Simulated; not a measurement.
# Si3H3Cl: results and run times by method

Si3H3Cl (SMILES [SiH3][Si]#[Si]Cl) has 7 atoms, and is taken here as neutral and with spin multiplicity 1. A run at the r²SCAN-D4/def2-SVP level (87 basis functions) finished in 5.4 s, on 1 thread of an Intel Xeon at 2.5 GHz (Skylake/Cascade Lake). Every run below took under ten seconds.

Neighbour distances: Si–Cl 2.20 Å, Si–Si 2.27 to 2.32 Å, Si–H 1.47 Å. Single points, computed with an electronic-structure code. Each one ran with 1 thread of an Intel Xeon at 2.5 GHz (Skylake/Cascade Lake).
- r²SCAN-D4 (def2-SVP, 87 functions; no search from other starts): 5.4 s; energy −1329.89206 hartree
- HF (STO-3G, 39 functions): 1.4 s; energy −1313.08420 hartree

No ratio is drawn from the two times, since the runs differ in settings.

The r²SCAN-D4/def2-SVP run was launched with `dft run input.yaml --threads 1 --pin off --max-ram 2610MiB --events-out events.jsonl --progress --plain --runs-dir runs`.

Each time is the wall time of a single run on a shared host, where other jobs can slow it. The times of the program are those of a development build of December 2026. Unless noted, its times include a search for a lower state from other starts. The results hold for the settings shown, and need not be converged.
